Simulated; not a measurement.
# How long does r²SCAN take for GaAlH3OCl?

GaAlH3OCl has 7 atoms, and is taken here with a charge of +1 and with spin multiplicity 2. A run at the r²SCAN-D4/def2-SVP level (97 basis functions) finished in 2.9 s, on 2 threads of an Arm Neoverse V2. Every run below took under ten seconds.

Neighbour distances include: Ga–Cl 2.38 Å, Al–Cl 2.13 Å, Al–O 1.62 Å, Al–H 1.58 Å. Single points, computed with an electronic-structure code. Settings: unrestricted. Each one ran with 2 threads of an Arm Neoverse V2.
- r²SCAN-D4 (def2-SVP, 97 functions; no search from other starts): 2.9 s; energy −2703.66545 hartree
- HF (STO-3G, 44 functions): 4.2 s; energy −2669.99729 hartree

No ratio is drawn from the two times, since the runs differ in settings. ⟨S²⟩ of the unrestricted determinant reaches 1.77, against 0.75 for a pure spin state.

The r²SCAN-D4/def2-SVP run was launched with `dft run input.yaml --threads 2 --pin off --max-ram 4350MiB --events-out events.jsonl --progress --plain --runs-dir runs`.

Each time is the wall time of a single run on a host shared with other jobs, which makes it rough. The times of the program are those of a development build of December 2026. Unless noted, its times include a search for a lower state from other starts. Results belong to these settings; their convergence is not shown here.
